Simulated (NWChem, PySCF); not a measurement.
# CH4ClInSe: results and run times by method

CH4ClInSe (SMILES C[Se][InH][Cl]) has 8 atoms, and is taken here as neutral and with spin multiplicity 1. A run at the CCSD(T)/def2-SVP level (110 basis functions) finished in 2.2 min in PySCF, on 1 thread of an Intel Xeon at 2.7 GHz.

Neighbour distances include: In–Se 2.48 Å, In–Cl 2.34 Å, C–Se 1.96 Å, In–H 1.70 Å. Single points, computed with PySCF 2.14.0. Settings: core potential.

| Method | Basis | Energy (hartree) | Correlation energy (hartree) | HOMO–LUMO gap (eV) | Dipole (D) | Wall time | Hardware | Notes |
| --- | --- | --- | --- | --- | --- | --- | --- | --- |
| BP86 | def2-SVP (110 functions) | −3092.43493 | – | 3.65 | 1.22 | 65 s | 1 thread, Intel Xeon at 2.7 GHz | also forces |
| PBE | def2-SVP (110 functions) | −3091.39335 | – | 3.64 | 1.23 | 75 s | 1 thread, Intel Xeon at 2.7 GHz | also forces |
| r²SCAN | def2-SVPD (152 functions) | −3092.02910 | – | 4.08 | 1.43 | 3.3 min | 1 thread, Intel Xeon at 2.7 GHz | also forces |
| HF | def2-SVP (110 functions) | −3088.35786 | – | 10.41 | 1.22 | 27 s | 1 thread, Intel Xeon at 2.7 GHz | also forces |
| PBE0 | def2-SVP (110 functions) | −3091.52037 | – | 5.40 | 1.22 | 85 s | 1 thread, Intel Xeon at 2.7 GHz | also forces |
| ωB97M-V | def2-SVP (110 functions) | −3091.76684 | – | 9.08 | 1.18 | 6.6 min | 1 thread, Intel Xeon at 2.5 GHz (Skylake/Cascade Lake) |  |
| B2PLYP | def2-SVP (110 functions) | −3091.13610 | – | – | – | 64 s | 1 thread, Intel Xeon at 2.5 GHz (Skylake/Cascade Lake) | 19 frozen orbitals |
| CCSD(T) | def2-SVP (110 functions) | −3089.00964 | −0.65178 | – | – | 2.2 min | 1 thread, Intel Xeon at 2.7 GHz | 19 frozen orbitals |

At the same numerical settings on the same kind of machine, PBE0/def2-SVP took about 1.1 times as long as PBE/def2-SVP. No ratio to PBE/def2-SVP is drawn for the other higher levels, since the runs differ in hardware or settings.

The geometry is the same as above. Single points, run with NWChem 7.2.2. Settings: def2-SVP (110 functions); core potential. Hardware for each run: 56 threads of an Arm Neoverse N1.

| Method | Energy (hartree) | Correlation energy (hartree) | Dipole (D) | Notes |
| --- | --- | --- | --- | --- |
| r²SCAN | −3092.01711 | – | 1.23 | also forces |
| MP2 | −3088.95309 | −0.59524 | – | 19 frozen orbitals |

The CCSD(T)/def2-SVP run was launched with `OMP_NUM_THREADS=1 python job.py`.

Times are wall-clock times, each measured once, in some cases on a host shared with other jobs. The results hold for the settings shown, and need not be converged.
